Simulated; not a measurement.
# NH3S2O: results and run times by method

NH3S2O (SMILES NSSO) has 7 atoms, and is taken here as neutral and with spin multiplicity 1. A run at the CCSD(T)/def2-TZVP level (154 basis functions) needed 26 s, on 2 threads of an Intel Xeon 6975P-C (Granite Rapids). Every run below took under a minute.

Neighbour distances include: S–S 2.02 Å, S–O 1.69 Å, N–S 1.72 Å, O–H 0.97 Å. Single points, run with an electronic-structure code. Each one ran with 2 threads of an Intel Xeon 6975P-C (Granite Rapids).
- PBE0 (def2-TZVPD, 196 functions; also forces): 6.0 s; energy −927.81353 hartree, HOMO–LUMO gap 6.44 eV, dipole 2.97 D
- CCSD(T) (def2-TZVP, 154 functions; 12 frozen orbitals): 26 s; energy −927.02954 hartree, correlation energy −0.86716 hartree

No cost ratio is given, since the runs differ in settings.

Another geometry was used too. Neighbour distances include: S–S 2.00 Å, S–O 1.66 Å, N–S 1.72 Å, O–H 0.96 Å. Single point, run with an electronic-structure code. Settings: def2-SVP (79 functions); no search from other starts. r²SCAN-D4 took 1.1 s on 2 threads of an Intel Xeon 6975P-C (Granite Rapids). Result: energy −927.65288 hartree.

The CCSD(T)/def2-TZVP run was launched with `dft run input.yaml --threads 2 --pin off --max-ram 4350MiB --events-out events.jsonl --progress --plain --runs-dir runs`.

Each time is the wall time of a single run on a host shared with other jobs, which makes it rough. The times of the program are those of a development build of December 2026. Unless noted, its times include a search for a lower state from other starts. The results hold for the settings shown, and need not be converged.
